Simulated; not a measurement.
# How long does HSE06 take for C32F4?

The system is a slab of composition C32F4. A run at the HSE06 level (36 atoms, 4×3×1 k mesh) finished in 1.7 min, on 7 threads of an Arm Neoverse V2. Every run below took under five minutes.

Starting cell: 36 atoms, edges of 2.513, 3.554 and 34.347 Å, angles of 90°. Relaxation of the atoms, computed with an electronic-structure code. Further output: populations. Settings: plane waves to 420 eV with PAW; a 6×4×1 k mesh; no spin polarisation. PBEsol took 65 s on 7 threads of an Arm Neoverse V2. Result: gap 4.17 eV.

Cell: 36 atoms, edges of 2.513, 3.554 and 34.347 Å, angles of 90°. Its atoms' positions may differ from those above. Single point with forces, populations and analysis of states, computed with an electronic-structure code. Settings: plane waves to 420 eV with PAW; a 4×3×1 k mesh; no spin polarisation. HSE06 took 1.7 min on 7 threads of an Arm Neoverse V2. Result: gap 5.57 eV, largest force 0.493 eV/Å.

Each time is the wall time of a single run on a host shared with other jobs, which makes it rough. The program was a development build of December 2026, and later builds may differ in speed. Gaps lie between the cell's highest filled and lowest empty level on the k mesh. The results hold for the settings shown, and need not be converged.
